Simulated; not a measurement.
# The cost of calculations on C4H4BrF

C4H4BrF (SMILES FC1(CBr)C=C1) has 10 atoms, and is taken here as neutral and with spin multiplicity 1. A run at the r²SCAN-D4/def2-SVP level (122 basis functions) took 1.9 s, on 2 threads of an Intel Xeon at 2.7 GHz. Every run below took under ten seconds.

Neighbour distances: C–Br 1.96 Å, C–F 1.39 Å, C–C 1.31 to 1.50 Å, C–H 1.06 to 1.09 Å. Single points, computed with an electronic-structure code. Hardware for each run: 2 threads of an Intel Xeon at 2.7 GHz.

| Method | Basis | Energy (hartree) | Wall time | Notes |
| --- | --- | --- | --- | --- |
| r²SCAN-D4 | def2-SVP (122 functions) | −2828.08968 | 1.9 s | no search from other starts |
| HF | STO-3G (47 functions) | −2794.52826 | 0.32 s |  |

No ratio is drawn from the two times, since the runs differ in settings.

The r²SCAN-D4/def2-SVP run was launched with `dft run input.yaml --threads 2 --pin off --max-ram 4350MiB --events-out events.jsonl --progress --plain --runs-dir runs`.

Each time is the wall time of a single run on a host shared with other jobs, which makes it rough. The times of the program are those of a development build of December 2026. Unless noted, its times include a search for a lower state from other starts. The results hold for the settings shown, and need not be converged.
